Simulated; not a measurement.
# C2H6GaNa: results and run times by method

C2H6GaNa (SMILES [CH3][Ga]([CH3])[Na]) has 10 atoms, and is taken here as neutral and with spin multiplicity 3, which need not be its ground state. A run at the CCSD(T)/def2-SVP level (105 basis functions) needed 1.7 min, on 1 thread of an Arm Neoverse V1. Every run below took under five minutes.

Neighbour distances: Na–Ga 3.34 Å, Ga–C 2.03 Å, C–H 1.09 to 1.10 Å. Single points, computed with an electronic-structure code. Settings: unrestricted. Each one ran with 1 thread of an Arm Neoverse V1.

| Method | Basis | Energy (hartree) | Correlation energy (hartree) | Wall time | Notes |
| --- | --- | --- | --- | --- | --- |
| MP2 | def2-TZVPP (226 functions) | −2165.06840 | −0.74322 | 37 s | 12 frozen orbitals |
| CCSD(T) | def2-SVP (105 functions) | −2164.47324 | −0.54504 | 1.7 min | 12 frozen orbitals |

No cost ratio is given, since the runs differ in settings.

Another geometry was used too. Neighbour distances: Na–Ga 2.83 Å, Ga–C 2.03 Å, C–H 1.09 to 1.10 Å. Single point, run with an electronic-structure code. Settings: def2-TZVPD (217 functions); unrestricted. PBE0 took 76 s on 1 thread of an Arm Neoverse V1. Result: energy −2166.47450 hartree.

The CCSD(T)/def2-SVP run was launched with `dft run input.yaml --threads 1 --pin off --max-ram 2610MiB --events-out events.jsonl --progress --plain --runs-dir runs`.

Each time is the wall time of a single run on a shared host, where other jobs can slow it. The program was a development build of December 2026, and later builds may differ in speed. Unless noted, its times include a search for a lower state from other starts. The results hold for the settings shown, and need not be converged.
